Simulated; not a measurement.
# How long does PBE0 take for C6H24Al3N3?

C6H24Al3N3 has 36 atoms, and is taken here as neutral and with spin multiplicity 3, which need not be its ground state. A run at the PBE0-D4/def2-SVP level (300 basis functions) took 35 s, on 4 threads of an Intel Xeon 6975P-C (Granite Rapids). Every run below took under a minute.

Neighbour distances: Al–N 1.98 Å, Al–C 1.98 Å, N–H 1.03 Å, C–H 1.11 Å. Single points, run with an electronic-structure code. Settings: def2-SVP (300 functions); unrestricted; no search from other starts. Hardware for each run: 4 threads of an Intel Xeon 6975P-C (Granite Rapids).
- PBE-D4 (started from an earlier run): 8.5 s; energy −1133.24810 hartree
- r²SCAN-D4 (started from an earlier run): 18 s; energy −1133.86969 hartree
- PBE0-D4: 35 s; energy −1133.36132 hartree

No ratio to PBE-D4 is drawn for r²SCAN-D4 or PBE0-D4, because of different settings or a start from an earlier run.

The PBE0-D4 run was launched with `dft run in.yaml --threads 4 --pin off --events-out ev --progress --plain --max-ram 6963MiB`.

Each time is the wall time of a single run on a host shared with other jobs, which makes it rough. The program was a development build of December 2026, and later builds may differ in speed. The results hold for the settings shown, and need not be converged.
